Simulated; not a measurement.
# What PBE and CCSD(T) cost for C4H15AlO7Si

C4H15AlO7Si has 28 atoms, and is taken here as neutral and with spin multiplicity 1. A run at the CCSD(T)/def2-SVP level (244 basis functions) needed 6.7 s, on one NVIDIA H100 GPU and 4 threads of an AMD EPYC 7R13 (Zen 3).

Neighbour distances include: Si–O 1.66 to 1.85 Å, Al–O 1.69 to 1.76 Å, C–O 1.37 to 1.40 Å, O–H 0.96 to 1.14 Å. The geometry comes from a search for a transition state. Single points, computed with an electronic-structure code. Each one ran with one NVIDIA H100 GPU and 4 threads of an AMD EPYC 7R13 (Zen 3).

| Method | Basis | Energy (hartree) | Dipole (D) | Wall time | Notes |
| --- | --- | --- | --- | --- | --- |
| LDA | def2-TZVPP | −1213.12622 | 2.46 | 4.1 s | also forces |
| PBE-D4 | def2-TZVPP | −1219.52247 | 2.35 | 4.4 s | also forces |
| B97M-V | def2-TZVPP | −1220.27461 | 2.33 | 6.0 s | also forces |
| r²SCAN-D4 | def2-TZVPP | −1220.17790 | 2.42 | 4.5 s | also forces |
| B3LYP-D4 | def2-TZVPP | −1220.65973 | 2.44 | 4.2 s | also forces |
| PBE0-D4 | def2-TZVPP | −1219.59217 | 2.43 | 4.0 s | also forces |
| ωB97M-V | def2-TZVPP | −1220.30199 | 2.43 | 6.7 s | also forces |
| PBE-QIDH | def2-TZVPP | −1219.31846 | – | 5.4 s |  |
| MP2 | def2-TZVPP | −1218.30019 | – | 3.9 s |  |
| CCSD(T) | def2-SVP (244 functions) | −1216.86511 | – | 6.7 s |  |

No ratio to PBE-D4/def2-TZVPP is drawn for the higher levels, because of different settings or a GPU on a shared host.

Times are wall-clock times, each measured once on a shared host, where other jobs can slow it. Other jobs may have used the GPU too. The times of the program are those of a development build of December 2026. Unless noted, its times include a search for a lower state from other starts. The results hold for the settings shown, and need not be converged.
